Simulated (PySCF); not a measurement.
# Timings for C7H5N: KT2 and PBE0

C7H5N (SMILES C=C1C=CC1=CC#N) has 13 atoms, and is taken here as neutral and with spin multiplicity 1. An NMR calculation at the PBE0/pcSseg-1 level (161 basis functions) finished in 18 s in PySCF, on 1 thread of an Arm Neoverse V2. Every run below took under a minute.

Neighbour distances: C–N 1.15 Å, C–C 1.32 to 1.49 Å, C–H 1.07 to 1.08 Å. NMR calculations, run with PySCF 2.14.0 (with in-house routines). Settings: pcSseg-1 (161 functions); density fitting. Hardware for each run: 1 thread of an Arm Neoverse V2.

| Method | Mean C shielding (ppm) | Mean H shielding (ppm) | HOMO–LUMO gap (eV) | Wall time | Notes |
| --- | --- | --- | --- | --- | --- |
| KT2 | 58.9 | 25.65 | 3.46 | 21 s |  |
| PBE0 | 50.6 | 25.51 | 5.29 | 18 s | also field gradients and fields on a grid |

No ratio is drawn from the two times, since the runs differ in settings.

Each time is the wall time of a single run on a shared host, where other jobs can slow it. The results hold for the settings shown, and need not be converged.
